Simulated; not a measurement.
# Timings for C34H34: PBE, RPA@PBE and more

C34H34 (SMILES c1ccccccccccccccccccccccccccccccccc1) has 68 atoms, and is taken here as neutral and with spin multiplicity 1. A run at the RPA@PBE/def2-SVP level (646 basis functions) took 18 s, on one NVIDIA H100 GPU and 2 threads of an AMD EPYC 7R13 (Zen 3), building on an earlier run.

Neighbour distances: C–C 1.38 to 1.45 Å, C–H 1.10 to 1.11 Å. Single points, run with an electronic-structure code. Settings: no search from other starts. Each one ran with one NVIDIA H100 GPU and 2 threads of an AMD EPYC 7R13 (Zen 3).

| Method | Basis | Energy (hartree) | Correlation energy (hartree) | HOMO–LUMO gap (eV) | Dipole (D) | Wall time | Notes |
| --- | --- | --- | --- | --- | --- | --- | --- |
| BLYP-D4 | def2-SVP (646 functions) | −1314.44160 | – | 0.93 | – | 9.5 s | density fitting; started from an earlier run |
| PBE-D4 | def2-SVP (646 functions) | −1313.25993 | – | 0.93 | 0.77 | 7.5 s | density fitting; started from an earlier run; also forces |
| r²SCAN-D4 | def2-SVP (646 functions) | −1314.11683 | – | 1.02 | – | 7.5 s | density fitting; started from an earlier run |
| HF | 6-31G (374 functions) | −1306.48453 | – | 6.47 | – | 7.5 s |  |
| B3LYP-D4 | 6-31G (374 functions) | −1315.67011 | – | 1.85 | – | 12 s |  |
| PBE0 | 6-31G* (544 functions) | −1314.20112 | – | – | 0.76 | 11 s | density fitting; also forces |
| ωB97X-V | def2-SVP (646 functions) | −1314.47307 | – | 5.54 | – | 20 s | density fitting; started from an earlier run |
| B2PLYP | def2-SVP (646 functions) | −1313.38103 | – | – | – | 9.6 s | 34 frozen orbitals; density fitting; started from an earlier run |
| MP2 | def2-SVP (646 functions) | −1310.53836 | −4.52936 | – | – | 24 s | 34 frozen orbitals; started from an earlier run |
| RPA@PBE | def2-SVP (646 functions) | −1312.92484 | −7.19829 | – | – | 18 s | 34 frozen orbitals; started from an earlier run |

No ratio to PBE-D4/def2-SVP is drawn for the higher levels, since the runs differ in settings.

The RPA@PBE/def2-SVP run was launched with `dft run in.yaml --threads 2 --pin off --events-out ev --progress --plain --max-ram 32768MiB --backend cuda --devices 0, --max-vram 18GiB`.

Times are wall-clock times, each measured once on a shared host, where other jobs can slow it. Other jobs may have used the GPU too. The times of the program are those of a development build of December 2026. The results hold for the settings shown, and need not be converged.
